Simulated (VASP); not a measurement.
# ZnSiP2 at 3 levels of theory: results, times and hardware

The system is a periodic cell of composition ZnSiP2. A run at the HSE06 level (64 atoms, 1×1×1 k mesh) finished in 11 min in VASP, on one NVIDIA H100 GPU and 4 MPI ranks on an AMD EPYC 7R13 (Zen 3).

Cell: 64 atoms, edges of 10.707, 10.707 and 10.443 Å, angles of 90°, 18.71 Å³ per atom. Single points with forces and stress, run with VASP 6.6.1. Settings: no spin polarisation.
- PBEsol (plane waves to 500 eV with PAW (P, Si, Zn); 1×1×1 shifted mesh; symmetry off): 47 min with 1 MPI rank on an Intel Xeon Platinum 8375C (Ice Lake); gap 1.81 eV, pressure 0.2 GPa, largest force 0.060 eV/Å
- r²SCAN (plane waves to 550 eV with PAW (P, Si, Zn); 1×1×1 mesh): 27 min with 1 MPI rank on a virtual AMD Turin; gap 1.51 eV, pressure 1.4 GPa, largest force 0.351 eV/Å
- HSE06 (plane waves to 400 eV with PAW (P, Si, Zn); 1×1×1 mesh; PRECFOCK = Fast; also fields on a grid): 11 min on one NVIDIA H100 GPU and 4 MPI ranks on an AMD EPYC 7R13 (Zen 3); gap 1.98 eV, pressure 2.0 GPa, largest force 0.523 eV/Å

No ratio to PBEsol is drawn for r²SCAN or HSE06, since the runs differ in hardware and settings. The times of r²SCAN and HSE06 include a first step with PBE, which took 8.5 min and 2.4 min. A busy host probably lengthened the runs of r²SCAN and HSE06.

Each step of the HSE06 run was launched with `mpirun -np 4 vasp_gam > vasp.out`.

Times are wall-clock times, each measured once on a host shared with other jobs, which makes it rough. Other jobs may have used the GPU too. Gaps are read on the k mesh, which can miss the band edges. The results hold for the settings shown, and need not be converged.
